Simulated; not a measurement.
# Timings for CH3ClOZn: HF and r²SCAN

CH3ClOZn has 7 atoms, and is taken here as neutral and with spin multiplicity 1. A run at the r²SCAN-D4/def2-SVP level (92 basis functions) finished in 2.8 s, on 2 threads of an Arm Neoverse V1. Every run below took under ten seconds.

Neighbour distances: Zn–Cl 2.13 Å, Zn–C 2.00 Å, C–O 1.26 Å, O–H 0.96 Å. No bond of normal length joins CHClOZn, H and H, which come within 1.63 Å. Single points, computed with an electronic-structure code. Hardware for each run: 2 threads of an Arm Neoverse V1.
- r²SCAN-D4 (def2-SVP, 92 functions; no search from other starts): 2.8 s; energy −2353.78567 hartree, HOMO–LUMO gap 0.31 eV
- HF (STO-3G, 40 functions): 1.9 s; energy −2324.26666 hartree

No ratio is drawn from the two times, since the runs differ in settings.

The r²SCAN-D4/def2-SVP run was launched with `dft run input.yaml --threads 2 --pin off --max-ram 5220MiB --events-out events.jsonl --progress --plain --runs-dir runs`.

Each time is the wall time of a single run on a shared host, where other jobs can slow it. The times of the program are those of a development build of December 2026. Unless noted, its times include a search for a lower state from other starts. Results belong to these settings; their convergence is not shown here.
